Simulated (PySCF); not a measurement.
# C2H6B2ClN at 5 levels of theory: results, times and hardware

C2H6B2ClN (SMILES C=C(Cl)BBN) has 12 atoms, and is taken here as neutral and with spin multiplicity 1. An NMR calculation at the B3LYP/pcSseg-1 level (139 basis functions) finished in 12 s in PySCF, on 1 thread of an Arm Neoverse V1. Every run below took under a minute.

Neighbour distances include: C–Cl 1.79 Å, C–C 1.33 Å, B–N 1.39 Å, B–C 1.55 Å. NMR calculations, computed with PySCF 2.14.0 (with in-house routines). Settings: pcSseg-1 (139 functions); density fitting. Each run used 1 thread of an Arm Neoverse V1.

| Method | Mean C shielding (ppm) | Mean H shielding (ppm) | HOMO–LUMO gap (eV) | Wall time |
| --- | --- | --- | --- | --- |
| LDA | 40.2 | 25.28 | 3.58 | 14 s |
| PBE | 45.2 | 25.80 | 3.74 | 17 s |
| B3LYP | 41.4 | 26.14 | 5.51 | 12 s |
| BHandHLYP | 44.7 | 26.23 | 8.05 | 11 s |
| PBE0 | 47.2 | 25.89 | 5.90 | 11 s |

On like hardware and at like settings, PBE0 took about 0.67 times as long as PBE. A ratio under one can come from fewer iterations or a quieter host.

Times are wall-clock times, each measured once on a shared host, where other jobs can slow it. The results hold for the settings shown, and need not be converged.
